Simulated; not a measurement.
# The cost of calculations on BPNH

BPNH has 4 atoms, and is taken here with a charge of +1 and with spin multiplicity 2. A run at the CCSD(T)/def2-QZVPP level (214 basis functions) needed 8.5 min, on 4 threads of an Arm Neoverse N1. Every run below took under ten minutes.

Neighbour distances: B–P 1.79 Å, B–N 1.29 Å, P–H 1.43 Å. Single points, run with an electronic-structure code. Settings: unrestricted.

| Method | Basis | Energy (hartree) | Correlation energy (hartree) | Wall time | Hardware | Notes |
| --- | --- | --- | --- | --- | --- | --- |
| BLYP | def2-QZVPP (214 functions) | −421.12258 | – | 62 s | 1 thread, Arm Neoverse N1 |  |
| PBE | def2-QZVPP (214 functions) | −420.86529 | – | 68 s | 1 thread, Arm Neoverse N1 |  |
| B97M-V | def2-QZVPP (214 functions) | −421.04069 | – | 2.0 min | 1 thread, Arm Neoverse N1 |  |
| r²SCAN | def2-QZVPP (214 functions) | −421.04867 | – | 1.7 min | 1 thread, Arm Neoverse N1 |  |
| HF | def2-QZVPP (214 functions) | −420.09949 | – | 1.7 min | 1 thread, Arm Neoverse N1 |  |
| B3LYP | def2-QZVPP (214 functions) | −421.14813 | – | 60 s | 1 thread, Arm Neoverse N1 |  |
| PBE0 | def2-QZVPP (214 functions) | −420.88920 | – | 75 s | 1 thread, Arm Neoverse N1 |  |
| ωB97M-V | def2-QZVPP (214 functions) | −421.07228 | – | 2.1 min | 1 thread, Arm Neoverse N1 |  |
| B2PLYP | def2-QZVPP (214 functions) | −420.93439 | – | 94 s | 1 thread, Arm Neoverse N1 | 7 frozen orbitals |
| CCSD(T) | def2-TZVPP (118 functions) | −420.46767 | −0.38101 | 15 s | 1 × NVIDIA H100 + 2 threads, AMD EPYC 7R13 (Zen 3) | 7 frozen orbitals |
| CCSD(T) | def2-QZVPP (214 functions) | −420.50275 | −0.40326 | 8.5 min | 4 threads, Arm Neoverse N1 | 7 frozen orbitals |

No ratio to PBE/def2-QZVPP is drawn for the higher levels, because of different hardware or settings or searches for a lower state. ⟨S²⟩ of the unrestricted determinant reaches 1.61, against 0.75 for a pure spin state. The T1 diagnostic reaches 0.063, so coupled cluster is less dependable here than usual.

The CCSD(T)/def2-QZVPP run was launched with `dft run in.yaml --threads 4 --pin off --events-out ev --progress --plain --max-ram 9574MiB`.

Times are wall-clock times, each measured once on a host shared with other jobs, which makes it rough. Other jobs may have used the GPU too. The times of the program are those of a development build of December 2026. Unless noted, its times include a search for a lower state from other starts. Results belong to these settings; their convergence is not shown here.
